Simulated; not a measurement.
# What PBE and r²SCAN cost for ScTiAl4

The system is a crystal of composition ScTiAl4. A relaxation of cell and atoms at the r²SCAN level (12 atoms, 6×6×6 k mesh) took 4.1 min, on 2 threads of a virtual AMD Turin (Zen 5). Every run below took under five minutes.

Starting cell: 12 atoms, space group Amm2, edges of 5.723, 5.723 and 6.490 Å, angles of 102.6°, 102.6° and 90.7°, 16.84 Å³ per atom. Relaxation of cell and atoms, computed with an electronic-structure code. Settings: plane waves to 500 eV with PAW; a 6×6×6 k mesh; no spin polarisation. r²SCAN took 4.1 min on 2 threads of a virtual AMD Turin (Zen 5). Result: relaxed volume 16.84 Å³/atom, no gap.

Starting cell: 12 atoms, space group C2/m, edges of 5.747, 5.747 and 6.526 Å, angles of 102.6°, 102.6° and 90.7°, 17.08 Å³ per atom. Relaxation of cell and atoms, run with an electronic-structure code. Further output: fields on a grid. Settings: plane waves to 420 eV with PAW; a 6×6×6 k mesh; no spin polarisation. PBE took 3.7 min on 2 threads of an Intel Xeon at 2.5 GHz (Skylake/Cascade Lake). Result: relaxed volume 17.04 Å³/atom, no gap.

The r²SCAN run was launched with `dft run input.yaml --threads 2 --pin off --max-ram 5120MiB --backend cpu --events-out ev --progress --plain --runs-dir out`.

Each time is the wall time of a single run on a host shared with other jobs, which makes it rough. The times of the program are those of a development build of December 2026. Results belong to these settings; their convergence is not shown here.
